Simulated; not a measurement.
# How long does CCSD(T) take for C7H10O?

C7H10O (SMILES C=CC1CCC1C=O) has 18 atoms, and is taken here as neutral and with spin multiplicity 1. A run at the CCSD(T)/def2-SVP level (162 basis functions) needed 2.3 min, on 2 threads of an Intel Xeon at 2.5 GHz (Skylake/Cascade Lake).

Neighbour distances: C–O 1.21 Å, C–C 1.34 to 1.59 Å, C–H 1.09 to 1.13 Å. Single points, computed with an electronic-structure code. Hardware for each run: 2 threads of an Intel Xeon at 2.5 GHz (Skylake/Cascade Lake).

| Method | Basis | Energy (hartree) | Correlation energy (hartree) | Wall time | Notes |
| --- | --- | --- | --- | --- | --- |
| MP2 | def2-TZVPP (388 functions) | −347.20895 | −1.38142 | 55 s | 8 frozen orbitals |
| CCSD(T) | def2-SVP (162 functions) | −346.68705 | −1.24504 | 2.3 min | 8 frozen orbitals |

No ratio is drawn from the two times, since the runs differ in settings.

Another geometry was used too. Neighbour distances: C–O 1.20 Å, C–C 1.32 to 1.57 Å, C–H 1.08 to 1.11 Å. Single point, run with an electronic-structure code. Settings: def2-SVP (162 functions); no search from other starts. r²SCAN-D4 took 7.5 s on 2 threads of an Intel Xeon at 2.5 GHz (Skylake/Cascade Lake). Result: energy −347.45729 hartree, HOMO–LUMO gap 4.33 eV.

The CCSD(T)/def2-SVP run was launched with `dft run input.yaml --threads 2 --pin off --max-ram 5220MiB --events-out events.jsonl --progress --plain --runs-dir runs`.

Each time is the wall time of a single run on a shared host, where other jobs can slow it. The program was a development build of December 2026, and later builds may differ in speed. Unless noted, its times include a search for a lower state from other starts. Results belong to these settings; their convergence is not shown here.
